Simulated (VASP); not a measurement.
PuTe: results and run times by method

The system is a crystal of composition PuTe. A run at the r²SCAN level (2 atoms, 10×10×10 k mesh) took 7.8 min in VASP, with 1 MPI rank on an Intel Xeon Platinum 8488C (Sapphire Rapids). Every run below took under ten minutes.

Cell: 2 atoms, space group Pm-3m, edges of 3.817 Å, angles of 90°, 27.80 Å³ per atom. Single points, computed with VASP 6.6.1. Settings: a 10×10×10 k mesh.

Method  Basis                 Gap (eV)  Pressure (GPa)  Net moment (μB)  Wall time  Hardware                                                 Notes
PBE     PAW (Pu, Te), 500 eV  none      −7.5            –                51 s       1 MPI rank, AMD EPYC 7R13 (Zen 3)                        no spin polarisation
r²SCAN  PAW (Pu, Te), 800 eV  none      0.2             6.00             7.8 min    1 MPI rank, Intel Xeon Platinum 8488C (Sapphire Rapids)  spin-polarised; also populations

No cost ratio is given, since the runs differ in hardware and settings. The time of r²SCAN includes a first step with PBE, which took 2.4 min.

Each step of the r²SCAN run was launched with:
    mpirun -np 1 vasp_std > vasp.out

Times are wall-clock times, each measured once on a host shared with other jobs, which makes it rough. Some runs may not have reached the lowest state. Results belong to these settings; their convergence is not shown here.
